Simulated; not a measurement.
The cost of calculations on C2H3NO2

C2H3NO2 has 8 atoms, and is taken here as neutral and with spin multiplicity 1. A run at the CCSD(T)/def2-TZVPP level (197 basis functions) needed 2.5 min, on 2 threads of an Intel Xeon at 2.5 GHz.

Neighbour distances include: C–O 1.21 to 1.34 Å, C–N 1.29 Å, C–C 1.46 Å, O–H 0.97 Å. Single points, computed with an electronic-structure code. Hardware for each run: 2 threads of an Intel Xeon at 2.5 GHz.

Method     Basis                       Energy (hartree)  Correlation energy (hartree)  HOMO–LUMO gap (eV)  Dipole (D)  Wall time  Notes
LDA        def2-TZVPP (197 functions)  −281.06838        –                             2.93                –           2.5 s
revPBE-D4  def2-TZVPP (197 functions)  −283.22004        –                             3.14                –           4.0 s
B97M-V     def2-TZVPP (197 functions)  −283.22900        –                             3.92                –           14 s
r²SCAN-D4  def2-TZVPP (197 functions)  −283.13569        –                             3.62                3.64        9.0 s      also forces
HSE06-D4   def2-TZVPP (197 functions)  −282.95733        –                             4.80                –           7.0 s
LC-ωPBE    def2-TZVPP (197 functions)  −283.09737        –                             10.88               –           6.0 s
PBE0-D4    def2-TZVPP (197 functions)  −282.97086        –                             5.60                –           6.0 s
B2PLYP     def2-TZVPP (197 functions)  −283.07760        –                             –                   –           13 s       5 frozen orbitals
MP2        def2-QZVPP (375 functions)  −282.77519        −1.03572                      –                   –           46 s       5 frozen orbitals
RPA@PBE    def2-TZVPP (197 functions)  −283.15992        −1.49921                      –                   –           9.0 s      5 frozen orbitals
CCSD(T)    def2-TZVPP (197 functions)  −282.74872        −1.02172                      –                   –           2.5 min    5 frozen orbitals

With matching settings and hardware, B2PLYP/def2-TZVPP took about 5.0 times as long as LDA/def2-TZVPP, RPA@PBE/def2-TZVPP about 3.6 times and CCSD(T)/def2-TZVPP about 60 times. No ratio to LDA/def2-TZVPP is drawn for r²SCAN-D4/def2-TZVPP or MP2/def2-QZVPP, since the runs differ in settings.

The CCSD(T)/def2-TZVPP run was launched with:
    dft run in.yaml --threads 2 --pin off --events-out ev --progress --plain --max-ram 4352MiB

Each time is the wall time of a single run on a host shared with other jobs, which makes it rough. The times of the program are those of a development build of December 2026. Unless noted, its times include a search for a lower state from other starts. Results belong to these settings; their convergence is not shown here.
